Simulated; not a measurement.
# CuH6O3Cl: results and run times by method

CuH6O3Cl has 11 atoms, and is taken here with a charge of +1 and with spin multiplicity 2. A run at the CCSD(T)/def2-SVP level (121 basis functions) took 69 s, on 4 threads of an Arm Neoverse V2, building on an earlier run.

Neighbour distances: Cu–Cl 2.20 Å, Cu–O 2.02 to 2.03 Å, O–H 0.98 to 0.99 Å. Single points, computed with an electronic-structure code. Settings: unrestricted; no search from other starts. Hardware for each run: 4 threads of an Arm Neoverse V2.

| Method | Basis | Energy (hartree) | Correlation energy (hartree) | Wall time | Notes |
| --- | --- | --- | --- | --- | --- |
| BLYP-D4 | def2-TZVP (211 functions) | −2330.01983 | – | 5.5 s | started from an earlier run |
| PBE-D4 | def2-TZVP (211 functions) | −2329.28819 | – | 4.6 s | started from an earlier run |
| r²SCAN-D4 | def2-TZVP (211 functions) | −2329.81291 | – | 12 s | started from an earlier run |
| HF | 6-31G (79 functions) | −2326.04827 | – | 1.0 s |  |
| B3LYP-D4 | 6-31G (79 functions) | −2329.52656 | – | 3.4 s |  |
| PBE0-D4 | def2-TZVP (211 functions) | −2329.32330 | – | 11 s | started from an earlier run |
| r²SCANh-D4 | def2-TZVP (211 functions) | −2329.77500 | – | 15 s | started from an earlier run |
| MP2 | def2-TZVP (211 functions) | −2327.81061 | −1.27733 | 8.0 s | 17 frozen orbitals; started from an earlier run |
| RPA@PBE | def2-TZVP (211 functions) | −2328.37322 | −1.99105 | 10 s | 17 frozen orbitals; started from an earlier run |
| CCSD(T) | def2-SVP (121 functions) | −2326.89665 | −1.02488 | 69 s | 17 frozen orbitals; started from an earlier run |

At the same numerical settings on the same kind of machine, B3LYP-D4/6-31G took about 3.4 times as long as HF/6-31G. No ratio to HF/6-31G is drawn for the other higher levels, since the runs differ in settings.

The CCSD(T)/def2-SVP run was launched with `dft run in.yaml --threads 4 --pin off --events-out ev --progress --plain --max-ram 4787MiB`.

Each time is the wall time of a single run on a shared host, where other jobs can slow it. The times of the program are those of a development build of December 2026. Results belong to these settings; their convergence is not shown here.
